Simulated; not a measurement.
# C2H7BBrN: results and run times by method

C2H7BBrN (SMILES CCB(N)Br) has 12 atoms, and is taken here as neutral and with spin multiplicity 1. A run at the CCSD(T)/def2-TZVPP level (270 basis functions) needed 6.1 min, on 4 threads of an Arm Neoverse V2. Every run below took under ten minutes.

Neighbour distances include: B–Br 1.95 Å, C–C 1.53 Å, B–N 1.39 Å, B–C 1.57 Å. Single points, run with an electronic-structure code. Each run used 4 threads of an Arm Neoverse V2.

| Method | Basis | Energy (hartree) | Correlation energy (hartree) | HOMO–LUMO gap (eV) | Dipole (D) | Wall time | Notes |
| --- | --- | --- | --- | --- | --- | --- | --- |
| LDA | def2-TZVPP (270 functions) | −2729.29267 | – | 5.88 | – | 1.6 s |  |
| revPBE-D4 | def2-TZVPP (270 functions) | −2734.09984 | – | 6.03 | – | 2.6 s |  |
| B97M-V | def2-TZVPP (270 functions) | −2733.89008 | – | 6.78 | – | 13 s |  |
| r²SCAN-D4 | def2-TZVPP (270 functions) | −2734.23555 | – | 6.65 | 2.79 | 6.5 s | also forces |
| HSE06-D4 | def2-TZVPP (270 functions) | −2733.85262 | – | 7.45 | – | 4.3 s |  |
| LC-ωPBE | def2-TZVPP (270 functions) | −2733.89007 | – | 13.21 | – | 3.4 s |  |
| PBE0-D4 | def2-TZVPP (270 functions) | −2733.85857 | – | 8.24 | – | 4.1 s |  |
| B2PLYP | def2-TZVPP (270 functions) | −2733.81655 | – | – | – | 8.0 s | 13 frozen orbitals |
| MP2 | def2-QZVPP (527 functions) | −2732.88677 | −1.30376 | – | – | 33 s | 13 frozen orbitals |
| RPA@PBE | def2-TZVPP (270 functions) | −2732.98859 | −1.51382 | – | – | 6.0 s | 13 frozen orbitals |
| CCSD(T) | def2-TZVPP (270 functions) | −2732.54575 | −1.01944 | – | – | 6.1 min | 13 frozen orbitals |

On like hardware and at like settings, B2PLYP/def2-TZVPP took about 5.0 times as long as LDA/def2-TZVPP, RPA@PBE/def2-TZVPP about 3.8 times and CCSD(T)/def2-TZVPP about 230 times. No ratio to LDA/def2-TZVPP is drawn for r²SCAN-D4/def2-TZVPP or MP2/def2-QZVPP, since the runs differ in settings.

The CCSD(T)/def2-TZVPP run was launched with `dft run in.yaml --threads 4 --pin off --events-out ev --progress --plain --max-ram 10444MiB`.

Each time is the wall time of a single run on a host shared with other jobs, which makes it rough. The program was a development build of December 2026, and later builds may differ in speed. Unless noted, its times include a search for a lower state from other starts. The results hold for the settings shown, and need not be converged.
